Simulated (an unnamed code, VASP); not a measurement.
# The cost of calculations on Rb2PtP2

The system is a crystal of composition Rb2PtP2. A relaxation of cell and atoms at the r²SCAN+rVV10 level (5 atoms, 6×6×6 k mesh) took 2.5 min in the unnamed code, on 2 threads of an Arm Neoverse N1.

Starting cell: 5 atoms, space group Immm, edges of 6.410 Å, angles of 143.4°, 118° and 74.2°, 27.15 Å³ per atom. Relaxation of cell and atoms, computed with the unnamed code. Settings: plane waves to 500 eV with PAW; a 6×6×6 k mesh; no spin polarisation. r²SCAN+rVV10 took 2.5 min on 2 threads of an Arm Neoverse N1. Result: relaxed volume 27.41 Å³/atom, no gap.

The cell is the same as at the start above. Single point with forces and stress, computed with VASP 6.6.1. Settings: plane waves to 500 eV with PAW (P, Pt, Rb_sv); a 6×6×6 k mesh; no spin polarisation; PBEsol. Result: no gap, pressure 0.0 GPa, largest force 0.027 eV/Å.

The r²SCAN+rVV10 run was launched with `dft run input.yaml --threads 2 --pin off --max-ram 2211MiB --backend cpu --events-out ev --progress --plain --runs-dir out`.

Each time is the wall time of a single run on a shared host, where other jobs can slow it. The unnamed code was a development build of December 2026, and later builds may differ in speed. The results hold for the settings shown, and need not be converged.
